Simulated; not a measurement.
# What PBE and PBE0 cost for In11As11H28

In11As11H28 has 50 atoms, and is taken here with a charge of −1 and with spin multiplicity 2. A run at the PBE0-D4/def2-TZVP level (1246 basis functions) took 76 s, on one NVIDIA H100 GPU and 11 threads of an AMD EPYC 7R13 (Zen 3). Every run below took under five minutes.

Neighbour distances: In–As 2.62 to 2.76 Å, In–H 1.74 to 1.75 Å, As–H 1.53 Å. Single points, computed with an electronic-structure code. Settings: def2-TZVP (1246 functions); unrestricted; no search from other starts; density fitting; core potential. Each run used one NVIDIA H100 GPU and 11 threads of an AMD EPYC 7R13 (Zen 3).
- PBE-D4 (started from an earlier run): 22 s; energy −26699.93388 hartree
- PBE0-D4: 76 s; energy −26700.66910 hartree

No ratio is drawn from the two times, since the runs differ in settings.

The PBE0-D4 run was launched with `dft run in.yaml --threads 11 --pin off --events-out ev --progress --plain --max-ram 174080MiB --backend cuda --devices 0, --max-vram 75GiB`.

Each time is the wall time of a single run on a shared host, where other jobs can slow it. The program was a development build of December 2026, and later builds may differ in speed. Results belong to these settings; their convergence is not shown here.
